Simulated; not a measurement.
The cost of calculations on C4H7BF3N

C4H7BF3N (SMILES BNC(C)C(F)=C(F)F) has 16 atoms, and is taken here as neutral and with spin multiplicity 1. A run at the r²SCAN-D4/def2-SVP level (161 basis functions) took 1.8 s, on 4 threads of an Arm Neoverse V2.

Neighbour distances include: C–F 1.32 to 1.35 Å, C–N 1.45 Å, C–C 1.33 to 1.53 Å, B–N 1.38 Å. Single points, computed with an electronic-structure code. Each run used 4 threads of an Arm Neoverse V2.

Method     Basis                     Energy (hartree)  Wall time  Notes
r²SCAN-D4  def2-SVP (161 functions)  −535.08222        1.8 s      no search from other starts
HF         STO-3G (52 functions)     −525.93342        0.20 s

No cost ratio is given, since the runs differ in settings.

The r²SCAN-D4/def2-SVP run was launched with:
    dft run input.yaml --threads 4 --pin off --max-ram 7830MiB --events-out events.jsonl --progress --plain --runs-dir runs

Times are wall-clock times, each measured once on a shared host, where other jobs can slow it. The program was a development build of December 2026, and later builds may differ in speed. Unless noted, its times include a search for a lower state from other starts. The results hold for the settings shown, and need not be converged.
